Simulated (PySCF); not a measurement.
# How long does PBE0 take for C6H5BrO2S?

C6H5BrO2S (SMILES CSc1ccoc1C(=O)Br) has 15 atoms, and is taken here as neutral and with spin multiplicity 1. An NMR calculation at the PBE0/pcSseg-1 level (226 basis functions) finished in 46 s in PySCF, on 1 thread of an Arm Neoverse V1.

Neighbour distances include: C–Br 1.95 Å, C–S 1.73 to 1.80 Å, C–O 1.19 to 1.36 Å, C–C 1.37 to 1.44 Å. NMR calculations, run with PySCF 2.14.0 (with in-house routines). Settings: pcSseg-1 (226 functions); density fitting. Each one ran with 1 thread of an Arm Neoverse V1.
- KT3: 61 s; mean C shielding 68.5 ppm, mean H shielding 27.22 ppm, HOMO–LUMO gap 3.04 eV
- PBE0 (continuum solvent, water): 46 s; mean C shielding 58.9 ppm, mean H shielding 26.68 ppm, HOMO–LUMO gap 4.65 eV

No cost ratio is given, since the runs differ in settings.

Times are wall-clock times, each measured once on a shared host, where other jobs can slow it. The results hold for the settings shown, and need not be converged.
